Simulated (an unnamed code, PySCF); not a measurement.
**C₂H₅ (SMILES [CH2]C) (doublet): density, localisation and related maps**

```yaml
atoms:
  - { symbol: C, position_ang: [-0.1919, -0.8978, 0.1904] }
  - { symbol: C, position_ang: [-0.0298, 0.6430, -0.3217] }
  - { symbol: H, position_ang: [-1.0643, -1.2051, 0.0588] }
  - { symbol: H, position_ang: [0.7729, -1.6658, 0.4422] }
  - { symbol: H, position_ang: [1.0095, 0.8502, -0.3869] }
  - { symbol: H, position_ang: [-0.1168, 1.3766, 0.8073] }
  - { symbol: H, position_ang: [-0.8057, 1.1018, -0.9204] }
```

Geometry: displaced from a GFN2-xTB structure.

Computed with PBE0/def2-SVP (PySCF 2.14).

[The picture that belongs here is missing.]

Figure 1. Isosurfaces of the spin density at +0.02 (teal) and −0.02 e/Å³ (pink), seen across its widest extent.

Question: Where is the unpaired spin?

Answer: The unpaired spin (1 electron) lies mostly on C1 (about 0.8) and H6 (about 0.1), in electrons by Hirshfeld's partition. The small lobes of opposite sign lie next to C2, H3 and H4.

[The picture that belongs here is missing.]

Figure 2. (a) total electron density; (b) electrostatic potential on the plane of atoms C1, C2 and H7.

Question: What do the fields say about this system?

Answer:
- Atoms in the plane: C and H.
- C–C (1.63 Å): ρ at the midpoint is about 1.3 e/Å³.
- C–H (0.93 Å): the density is about 2.6 e/Å³ at the midpoint.
- The potential has no marked negative region in this plane.

[The picture that belongs here is missing.]

Figure 3. Isosurface of the electron localisation function at 0.9 (orange), seen from one side. Core shells and regions of very low density are left out.

Question: Where are the electrons localised?

Answer: At this value the surface marks out one region between bonded C–C atoms (shared pairs) and five regions around hydrogen nuclei.


C–C (1.63 Å): the ELF peaks at about 0.95 between the atoms, as expected for a covalent bond. C–H (0.93 Å): the ELF climbs to about 1 towards the hydrogen, as it does in any bond to H; a covalent bond by its length.

[The picture that belongs here is missing.]

Figure 4. The electrostatic potential painted on the density surface at 0.002 e/bohr³, seen at a tilt and from behind; the colour scale runs from red (negative) to blue (positive).

Question: Which sites attract a positive test charge, and which a negative one?

Answer: A positive charge is drawn to the negative regions and a negative charge to the positive ones. The most negative region (about −0.6 V) lies over the π face of C1, the most positive (about +0.9 V) over H4 and H7.

Question: What dipole moment does the calculation give?

Answer: Its dipole moment is 0.24 D.

The PBE-D4/def2-TZVPP run behind this (7 atoms in its input) needed 0.95 s of wall time on 4 threads (processor not recorded). The program was a development build of the unnamed code.
